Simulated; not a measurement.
# How long does CCSD(T) take for C4H6BF?

C4H6BF (SMILES BC(F)=CC=C) has 12 atoms, and is taken here as neutral and with spin multiplicity 1. A run at the CCSD(T)/def2-SVP level (114 basis functions) needed 31 s, on 2 threads of an AMD EPYC (Zen 3).

Neighbour distances include: C–F 1.35 Å, C–C 1.34 to 1.44 Å, B–C 1.53 Å, C–H 1.09 Å. Single points, run with an electronic-structure code. Hardware for each run: 2 threads of an AMD EPYC (Zen 3).
- MP2 (def2-TZVPP, 270 functions; 6 frozen orbitals): 15 s; energy −280.12197 hartree, correlation energy −0.98030 hartree
- CCSD(T) (def2-SVP, 114 functions; 6 frozen orbitals): 31 s; energy −279.68766 hartree, correlation energy −0.86971 hartree

No ratio is drawn from the two times, since the runs differ in settings.

Another geometry was used too. Neighbour distances include: C–F 1.37 Å, C–C 1.33 to 1.43 Å, B–C 1.54 Å, C–H 1.08 Å. Single point, run with an electronic-structure code. Settings: def2-SVP (114 functions); no search from other starts. r²SCAN-D4 took 4.2 s on 2 threads of an AMD EPYC (Zen 3). Result: energy −280.29056 hartree, HOMO–LUMO gap 2.99 eV.

The CCSD(T)/def2-SVP run was launched with `dft run input.yaml --threads 2 --pin off --max-ram 5220MiB --events-out events.jsonl --progress --plain --runs-dir runs`.

Each time is the wall time of a single run on a shared host, where other jobs can slow it. The times of the program are those of a development build of December 2026. Unless noted, its times include a search for a lower state from other starts. The results hold for the settings shown, and need not be converged.
